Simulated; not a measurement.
# What HF and r²SCAN cost for C6H7NS

C6H7NS (SMILES CC1C=CSC1C#N) has 15 atoms, and is taken here as neutral and with spin multiplicity 1. A run at the r²SCAN-D4/def2-SVP level (151 basis functions) finished in 2.4 s, on 4 threads of an Arm Neoverse V1. Every run below took under ten seconds.

Neighbour distances: C–S 1.75 to 1.86 Å, C–N 1.14 Å, C–C 1.32 to 1.55 Å, C–H 1.07 to 1.10 Å. Single points, run with an electronic-structure code. Hardware for each run: 4 threads of an Arm Neoverse V1.

| Method | Basis | Energy (hartree) | Wall time | Notes |
| --- | --- | --- | --- | --- |
| r²SCAN-D4 | def2-SVP (151 functions) | −685.21966 | 2.4 s | no search from other starts |
| HF | STO-3G (51 functions) | −675.39839 | 0.24 s |  |

No cost ratio is given, since the runs differ in settings.

The r²SCAN-D4/def2-SVP run was launched with `dft run input.yaml --threads 4 --pin off --max-ram 7830MiB --events-out events.jsonl --progress --plain --runs-dir runs`.

Each time is the wall time of a single run on a shared host, where other jobs can slow it. The program was a development build of December 2026, and later builds may differ in speed. Unless noted, its times include a search for a lower state from other starts. Results belong to these settings; their convergence is not shown here.
